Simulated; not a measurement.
# The cost of calculations on AlBNH2

AlBNH2 (SMILES [BH]1[NH][Al]1) has 5 atoms, and is taken here as neutral and with spin multiplicity 2. A run at the CCSD(T)/def2-TZVPP level (132 basis functions) needed 22 s, on 2 threads of an Arm Neoverse V1.

Neighbour distances include: Al–N 1.89 Å, Al–B 2.23 Å, B–N 1.36 Å, N–H 1.01 Å. Single points, run with an electronic-structure code. Settings: def2-TZVPP (132 functions); unrestricted. Each run used 2 threads of an Arm Neoverse V1.

| Method | Energy (hartree) | Correlation energy (hartree) | Wall time | Notes |
| --- | --- | --- | --- | --- |
| PBE-D4 | −323.01045 | – | 1.9 s |  |
| r²SCAN-D4 | −323.17534 | – | 5.0 s |  |
| B3LYP-D4 | −323.28407 | – | 2.5 s |  |
| PBE0-D4 | −323.03764 | – | 2.5 s |  |
| ωB97M-V | −323.20092 | – | 8.5 s |  |
| CCSD(T) | −322.63280 | −0.38885 | 22 s | 7 frozen orbitals |

No ratio to PBE-D4 is drawn for the higher levels, because of different settings or searches for a lower state.

The CCSD(T) run was launched with `dft run in.yaml --threads 2 --pin off --events-out ev --progress --plain --max-ram 4352MiB`.

Times are wall-clock times, each measured once on a host shared with other jobs, which makes it rough. The program was a development build of December 2026, and later builds may differ in speed. Unless noted, its times include a search for a lower state from other starts. The results hold for the settings shown, and need not be converged.
